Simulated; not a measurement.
C5H5BO at 3 levels of theory: results, times and hardware

C5H5BO (SMILES O=CC1=CBC=C1) has 12 atoms, and is taken here as neutral and with spin multiplicity 1. A run at the CCSD(T)/def2-SVP level (123 basis functions) finished in 31 s, on 2 threads of an Arm Neoverse V1. Every run below took under a minute.

Neighbour distances include: C–O 1.21 Å, C–C 1.35 to 1.52 Å, B–C 1.57 to 1.60 Å, C–H 1.09 to 1.12 Å. Single points, computed with an electronic-structure code. Each run used 2 threads of an Arm Neoverse V1.

Method   Basis                       Energy (hartree)  Correlation energy (hartree)  Wall time  Notes
MP2      def2-TZVPP (287 functions)  −292.93539        −1.09037                      16 s       7 frozen orbitals
CCSD(T)  def2-SVP (123 functions)    −292.49618        −0.97958                      31 s       7 frozen orbitals

No ratio is drawn from the two times, since the runs differ in settings.

Another geometry was used too. Neighbour distances include: C–O 1.21 Å, C–C 1.34 to 1.49 Å, B–C 1.57 to 1.58 Å, C–H 1.08 to 1.11 Å. Single point, run with an electronic-structure code. Settings: def2-SVP (123 functions); no search from other starts. r²SCAN-D4 took 2.6 s on 2 threads of an Arm Neoverse V1. Result: energy −293.14199 hartree, HOMO–LUMO gap 1.69 eV.

The CCSD(T)/def2-SVP run was launched with:
    dft run input.yaml --threads 2 --pin off --max-ram 5220MiB --events-out events.jsonl --progress --plain --runs-dir runs

Each time is the wall time of a single run on a host shared with other jobs, which makes it rough. The program was a development build of December 2026, and later builds may differ in speed. Unless noted, its times include a search for a lower state from other starts. Results belong to these settings; their convergence is not shown here.
